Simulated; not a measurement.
# Timings for CH3Si3: r²SCAN, CCSD(T) and more

CH3Si3 (SMILES [SiH3]C1=[Si]=[Si-]1) has 7 atoms, and is taken here with a charge of −1 and with spin multiplicity 1. A run at the CCSD(T)/def2-SVPD level (116 basis functions) took 12 s, on 2 threads of an Arm Neoverse N1. Every run below took under a minute.

Neighbour distances: Si–Si 2.34 Å, Si–C 1.82 to 1.83 Å, Si–H 1.51 Å. Single points, computed with an electronic-structure code. Hardware for each run: 2 threads of an Arm Neoverse N1.

| Method | Basis | Energy (hartree) | Correlation energy (hartree) | HOMO–LUMO gap (eV) | Wall time | Notes |
| --- | --- | --- | --- | --- | --- | --- |
| PBE0 | def2-TZVPD (193 functions) | −907.98926 | – | 3.28 | 11 s | also forces |
| MP2 | def2-TZVPPD (232 functions) | −906.90905 | −0.50992 | – | 14 s | 16 frozen orbitals |
| CCSD(T) | def2-SVPD (116 functions) | −906.55866 | −0.50013 | – | 12 s | 16 frozen orbitals |

No ratio to PBE0/def2-TZVPD is drawn for MP2/def2-TZVPPD or CCSD(T)/def2-SVPD, since the runs differ in settings.

Another geometry was used too. Neighbour distances: Si–Si 2.26 Å, Si–C 1.79 to 1.87 Å, Si–H 1.52 to 1.53 Å. Single point, computed with an electronic-structure code. Settings: def2-SVPD (116 functions); no search from other starts. r²SCAN-D4 took 3.9 s on 2 threads of an Arm Neoverse N1. Result: energy −907.96093 hartree, HOMO–LUMO gap 1.87 eV.

The highest filled level lies above zero in at least one run, where the extra charge is then held only by the finite basis.

The CCSD(T)/def2-SVPD run was launched with `dft run input.yaml --threads 2 --pin off --max-ram 4350MiB --events-out events.jsonl --progress --plain --runs-dir runs`.

Each time is the wall time of a single run on a shared host, where other jobs can slow it. The program was a development build of December 2026, and later builds may differ in speed. Unless noted, its times include a search for a lower state from other starts. The results hold for the settings shown, and need not be converged.
